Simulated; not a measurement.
# How long does HSE06 take for MoSi32C31?

The system is a supercell of composition MoSi32C31 with a charge of −1 per cell. A run at the HSE06 level (64 atoms, 1×1×1 shifted k mesh) took 14 s, on one NVIDIA GB200 GPU and 8 threads of an Arm Neoverse V2. Every run below took under a minute.

Cell: 64 atoms, edges of 8.714 Å, angles of 90°, 10.34 Å³ per atom. Single points with forces, populations and analysis of states, computed with an electronic-structure code. Settings: a 1×1×1 shifted k mesh; spin-polarised; symmetry off. Each one ran with one NVIDIA GB200 GPU and 8 threads of an Arm Neoverse V2.
- r²SCAN (plane waves to 500 eV with PAW): 5.5 s; gap 0.43 eV, largest force 0.363 eV/Å, net moment 1.00 μB
- HSE06 (plane waves to 420 eV with PAW): 14 s; largest force 0.422 eV/Å

No ratio is drawn from the two times, since the runs differ in settings. At one k point in this cell, the results of HSE06 may be off.

The HSE06 run was launched with `dft run in.yaml --threads 8 --pin off --max-ram 118750MiB --runs-dir r --events-out ev --progress --plain --backend cuda --devices 0, --max-vram 170GiB`.

Each time is the wall time of a single run on a shared host, where other jobs can slow it. Other jobs may have used the GPU too. The times of the program are those of a development build of December 2026. With spin, its times can include a search for a lower state. Gaps lie between the cell's highest filled and lowest empty level on the k mesh. The 1×1×1 mesh is coarse, and a denser one would cost more. Results belong to these settings; their convergence is not shown here.
